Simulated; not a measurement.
# The cost of calculations on K2LiCuF6

The system is a crystal of composition K2LiCuF6. A run at the r²SCAN level (10 atoms, 6×6×6 k mesh) finished in 24 s, on 2 threads of an Intel Xeon at 2.5 GHz (Skylake/Cascade Lake). Every run below took under a minute.

Cell: 10 atoms, space group Fm-3m, edges of 5.727 Å, angles of 60°, 13.28 Å³ per atom. Single points with forces and stress, computed with an electronic-structure code. Settings: a 6×6×6 k mesh; no spin polarisation. Each one ran with 2 threads of an Intel Xeon at 2.5 GHz (Skylake/Cascade Lake).

| Method | Basis | Gap (eV) | Pressure (GPa) | Largest force (eV/Å) | Wall time |
| --- | --- | --- | --- | --- | --- |
| PBE | PAW, 420 eV | none | 0.0 | 0.108 | 8.2 s |
| r²SCAN | PAW, 500 eV | none | −4.2 | 0.189 | 24 s |

No ratio is drawn from the two times, since the runs differ in settings.

The r²SCAN run was launched with `dft run input.yaml --threads 2 --pin off --max-ram 5120MiB --backend cpu --events-out ev --progress --plain --runs-dir out`.

Each time is the wall time of a single run on a host shared with other jobs, which makes it rough. The program was a development build of December 2026, and later builds may differ in speed. Results belong to these settings; their convergence is not shown here.
